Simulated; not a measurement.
# C2H5BSi at 6 levels of theory: results, times and hardware

C2H5BSi (SMILES B[SiH]=C=C) has 9 atoms, and is taken here as neutral and with spin multiplicity 1. A run at the CCSD(T)/def2-TZVPP level (205 basis functions) needed 54 s, on 2 threads of an Arm Neoverse V1. Every run below took under a minute.

Neighbour distances include: Si–C 1.72 Å, B–Si 1.95 Å, C–C 1.30 Å, Si–H 1.48 Å. Single points, computed with an electronic-structure code. Settings: def2-TZVPP (205 functions). Each one ran with 2 threads of an Arm Neoverse V1.
- PBE-D4: 2.3 s; energy −393.19238 hartree
- r²SCAN-D4: 4.1 s; energy −393.39356 hartree
- B3LYP-D4: 2.7 s; energy −393.53107 hartree
- PBE0-D4: 2.9 s; energy −393.22888 hartree, HOMO–LUMO gap 3.75 eV
- ωB97M-V: 9.0 s; energy −393.40329 hartree
- CCSD(T) (8 frozen orbitals): 54 s; energy −392.78990 hartree, correlation energy −0.60624 hartree

On like hardware and at like settings, r²SCAN-D4 took about 1.8 times as long as PBE-D4, ωB97M-V about 4.0 times and CCSD(T) about 24 times.

The CCSD(T) run was launched with `dft run in.yaml --threads 2 --pin off --events-out ev --progress --plain --max-ram 4352MiB`.

Each time is the wall time of a single run on a host shared with other jobs, which makes it rough. The times of the program are those of a development build of December 2026. Unless noted, its times include a search for a lower state from other starts. Results belong to these settings; their convergence is not shown here.
